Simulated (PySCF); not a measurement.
Timings for DyN2H4: PBE and M06-L

DyN2H4 has 7 atoms, and is taken here with a charge of +1 and with spin multiplicity 1. A run at the M06-L level (81 basis functions) needed 10 s in PySCF, on 2 threads of an Intel Xeon Platinum 8259CL (Cascade Lake), building on an earlier run. Every run below took under a minute.

Neighbour distances: Dy–N 2.07 Å, Dy–H 2.78 Å, N–H 1.02 Å. Single points with forces, computed with PySCF 2.14.0. Settings: Dy lcecp-1-SVP with ECP55, N def2-SVP, H def2-SVP (81 functions); density fitting; 9 f electrons in the core, outside the multiplicity; started from an earlier run. Hardware for each run: 2 threads of an Intel Xeon Platinum 8259CL (Cascade Lake).

Method  Energy (hartree)  HOMO–LUMO gap (eV)  Wall time
PBE     −148.60983        2.97                8.4 s
M06-L   −148.72927        3.96                10 s

No ratio is drawn from the two times, because of a start from an earlier run.

The M06-L run was launched with:
    OMP_NUM_THREADS=2 python run.py

Times are wall-clock times, each measured once on a host shared with other jobs, which makes it rough. Results belong to these settings; their convergence is not shown here.
